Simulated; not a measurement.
# What PBE and CCSD(T) cost for CH3BClF

CH3BClF has 7 atoms, and is taken here as neutral and with spin multiplicity 1. A run at the CCSD(T)/def2-TZVPP level (177 basis functions) took 53 s, on 2 threads of an Arm Neoverse V2.

Neighbour distances include: B–Cl 1.95 Å, C–F 1.35 Å, B–C 1.42 Å, Cl–H 1.30 Å. Single points, computed with an electronic-structure code. Settings: def2-TZVPP (177 functions). Each run used 2 threads of an Arm Neoverse V2.
- PBE-D4: 1.8 s; energy −624.42370 hartree
- r²SCAN-D4: 4.1 s; energy −624.68075 hartree
- B3LYP-D4: 2.9 s; energy −624.82381 hartree
- PBE0-D4: 2.8 s; energy −624.46474 hartree, HOMO–LUMO gap 4.74 eV
- ωB97M-V: 8.0 s; energy −624.71013 hartree
- CCSD(T) (8 frozen orbitals): 53 s; energy −623.99705 hartree, correlation energy −0.78748 hartree

With matching settings and hardware, r²SCAN-D4 took about 2.3 times as long as PBE-D4, ωB97M-V about 4.5 times and CCSD(T) about 29 times.

The CCSD(T) run was launched with `dft run in.yaml --threads 2 --pin off --events-out ev --progress --plain --max-ram 4352MiB`.

Times are wall-clock times, each measured once on a shared host, where other jobs can slow it. The program was a development build of December 2026, and later builds may differ in speed. Unless noted, its times include a search for a lower state from other starts. Results belong to these settings; their convergence is not shown here.
